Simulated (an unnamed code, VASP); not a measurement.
# LiVSe2 at 2 levels of theory: results, times and hardware

The system is a crystal of composition LiVSe2. A run at the HSE06 level (4 atoms, 4×4×2 k mesh) needed 41 min in VASP, with 4 MPI ranks on an AMD EPYC 7R13 (Zen 3).

Starting cell: 4 atoms, space group P-3m1, edges of 3.616, 3.616 and 6.298 Å, angles of 90°, 90° and 60°, 17.82 Å³ per atom. Relaxation of cell and atoms, run with the unnamed code. Further output: DOS, Bader charges, populations and fields on a grid. Settings: plane waves to 500 eV with fully relativistic PAW; a 6×6×3 k mesh; noncollinear spin; started from an earlier run; r²SCAN+SOC. Result: relaxed volume 18.53 Å³/atom, no gap.

Another cell: 4 atoms, space group P-3m1, edges of 3.593, 3.593 and 6.525 Å, angles of 90°, 90° and 120°, 18.24 Å³ per atom. Single point with forces, stress, populations and fields on a grid, computed with VASP 6.6.1. Settings: plane waves to 650 eV with PAW (Li_sv, Se, V_sv); a 4×4×2 k mesh; spin-polarised. HSE06 took 41 min with 4 MPI ranks on an AMD EPYC 7R13 (Zen 3). Result: gap 0.71 eV, pressure 1.1 GPa, largest force 0.361 eV/Å, net moment 2.00 μB.

The time of HSE06 includes a first step with PBE, which took 45 s.

Each step of the HSE06 run was launched with `mpirun -np 4 vasp_std > vasp.out`.

Each time is the wall time of a single run on a shared host, where other jobs can slow it. The unnamed code was a development build of December 2026. Gaps are read on the k mesh, which can miss the band edges. Results belong to these settings; their convergence is not shown here.
